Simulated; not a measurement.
# Timings for CH3OSi: PBE, CCSD(T) and more

CH3OSi has 6 atoms, and is taken here as neutral and with spin multiplicity 2. A run at the CCSD(T)/def2-TZVPP level (146 basis functions) needed 49 s, on 2 threads of an Arm Neoverse V1. Every run below took under a minute.

Neighbour distances: Si–O 1.67 Å, C–O 1.33 Å, Si–H 1.55 Å, C–H 1.08 Å. Single points, run with an electronic-structure code. Settings: def2-TZVPP (146 functions); unrestricted. Each one ran with 2 threads of an Arm Neoverse V1.

| Method | Energy (hartree) | Correlation energy (hartree) | Wall time | Notes |
| --- | --- | --- | --- | --- |
| PBE-D4 | −404.32127 | – | 2.7 s |  |
| r²SCAN-D4 | −404.51004 | – | 6.5 s |  |
| B3LYP-D4 | −404.63091 | – | 3.0 s |  |
| PBE0-D4 | −404.34705 | – | 3.4 s |  |
| ωB97M-V | −404.53474 | – | 9.0 s |  |
| CCSD(T) | −403.93133 | −0.53240 | 49 s | 7 frozen orbitals |

No ratio to PBE-D4 is drawn for the higher levels, because of different settings or searches for a lower state. ⟨S²⟩ of the unrestricted determinant reaches 0.91, against 0.75 for a pure spin state. The T1 diagnostic reaches 0.046, so coupled cluster is less dependable here than usual.

Another geometry was used too. Neighbour distances: Si–O 1.71 Å, C–O 1.32 Å, Si–H 1.55 Å, C–H 1.09 to 1.10 Å. Single points, computed with an electronic-structure code. Settings: def2-TZVP (117 functions); unrestricted. Each one ran with 1 thread of an Intel Xeon 6975P-C (Granite Rapids).

| Method | Energy (hartree) | Correlation energy (hartree) | Wall time | Notes |
| --- | --- | --- | --- | --- |
| PBE | −404.31746 | – | 2.0 s |  |
| HF | −403.39475 | – | 4.5 s |  |
| MP2 | −403.86191 | −0.46715 | 3.0 s | 7 frozen orbitals |

No ratio to PBE is drawn for MP2, because of searches for a lower state.

The CCSD(T)/def2-TZVPP run was launched with `dft run in.yaml --threads 2 --pin off --events-out ev --progress --plain --max-ram 4352MiB`.

Times are wall-clock times, each measured once on a host shared with other jobs, which makes it rough. The times of the program are those of a development build of December 2026. Unless noted, its times include a search for a lower state from other starts. Results belong to these settings; their convergence is not shown here.
